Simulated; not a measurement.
# CH4SSn: results and run times by method

CH4SSn (SMILES [CH2]1[S][SnH2]1) has 7 atoms, and is taken here as neutral and with spin multiplicity 1. A run at the CCSD(T)/def2-TZVPP level (179 basis functions) needed 1.8 min, on 2 threads of an Arm Neoverse N1. Every run below took under five minutes.

Neighbour distances include: Sn–S 2.38 Å, Sn–C 2.11 Å, C–S 1.84 Å, Sn–H 1.69 Å. Single points, computed with an electronic-structure code. Settings: core potential. Each one ran with 2 threads of an Arm Neoverse N1.

| Method | Basis | Energy (hartree) | Correlation energy (hartree) | HOMO–LUMO gap (eV) | Dipole (D) | Wall time | Notes |
| --- | --- | --- | --- | --- | --- | --- | --- |
| LDA | def2-TZVPP (179 functions) | −650.90500 | – | 3.59 | – | 2.1 s |  |
| BLYP-D4 | def2-TZVPP (179 functions) | −652.92648 | – | 3.60 | – | 3.8 s |  |
| B97M-V | def2-TZVPP (179 functions) | −652.90237 | – | 4.08 | – | 17 s |  |
| r²SCAN-D4 | def2-TZVPP (179 functions) | −653.02735 | – | 4.12 | 2.57 | 11 s | also forces |
| HSE06-D4 | def2-TZVPP (179 functions) | −652.80799 | – | 4.82 | – | 5.5 s |  |
| PBE0-D4 | def2-TZVPP (179 functions) | −652.81984 | – | 5.58 | – | 5.5 s |  |
| r²SCAN0-D4 | def2-TZVPP (179 functions) | −652.99027 | – | 5.86 | – | 10 s |  |
| PBE-QIDH | def2-TZVPP (179 functions) | −652.52688 | – | – | – | 10 s | 10 frozen orbitals |
| MP2 | def2-QZVPP (329 functions) | −651.99632 | −0.91848 | – | – | 27 s | 10 frozen orbitals |
| RPA@PBE | def2-TZVPP (179 functions) | −652.08069 | −1.06209 | – | – | 9.0 s | 10 frozen orbitals |
| CCSD(T) | def2-TZVPP (179 functions) | −651.79420 | −0.73134 | – | – | 1.8 min | 10 frozen orbitals |

At the same numerical settings on the same kind of machine, PBE-QIDH/def2-TZVPP took about 4.7 times as long as LDA/def2-TZVPP, RPA@PBE/def2-TZVPP about 4.3 times and CCSD(T)/def2-TZVPP about 51 times. No ratio to LDA/def2-TZVPP is drawn for r²SCAN-D4/def2-TZVPP or MP2/def2-QZVPP, since the runs differ in settings.

The CCSD(T)/def2-TZVPP run was launched with `dft run in.yaml --threads 2 --pin off --events-out ev --progress --plain --max-ram 4352MiB`.

Each time is the wall time of a single run on a host shared with other jobs, which makes it rough. The times of the program are those of a development build of December 2026. Unless noted, its times include a search for a lower state from other starts. Results belong to these settings; their convergence is not shown here.
